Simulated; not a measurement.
# LiBr: results and run times by method

LiBr has 2 atoms, and is taken here as neutral and with spin multiplicity 3, which need not be its ground state. A geometry optimisation at the PBE0/def2-TZVP level (62 basis functions) finished in 28 s, on 1 thread of an Intel Xeon Platinum 8488C (Sapphire Rapids).

Neighbour distances at the start: Li–Br 2.31 Å. Geometry optimisation, run with an electronic-structure code. Settings: def2-TZVP (62 functions); unrestricted. PBE0 took 28 s on 1 thread of an Intel Xeon Platinum 8488C (Sapphire Rapids). Result: energy −2581.27923 hartree, dipole 0.49 D.

Another geometry was used too. Neighbour distances: Li–Br 2.20 Å. Single point, computed with an electronic-structure code. Settings: def2-SVP (41 functions); unrestricted; no search from other starts. r²SCAN-D4 took 1.6 s on 1 thread of an Arm Neoverse V1. Result: energy −2581.24467 hartree.

The PBE0/def2-TZVP run was launched with `dft run in.yaml --threads 1 --pin off --events-out ev --progress --plain --max-ram 2176MiB`.

Each time is the wall time of a single run on a shared host, where other jobs can slow it. The program was a development build of December 2026, and later builds may differ in speed. Unless noted, its times include a search for a lower state from other starts. Results belong to these settings; their convergence is not shown here.
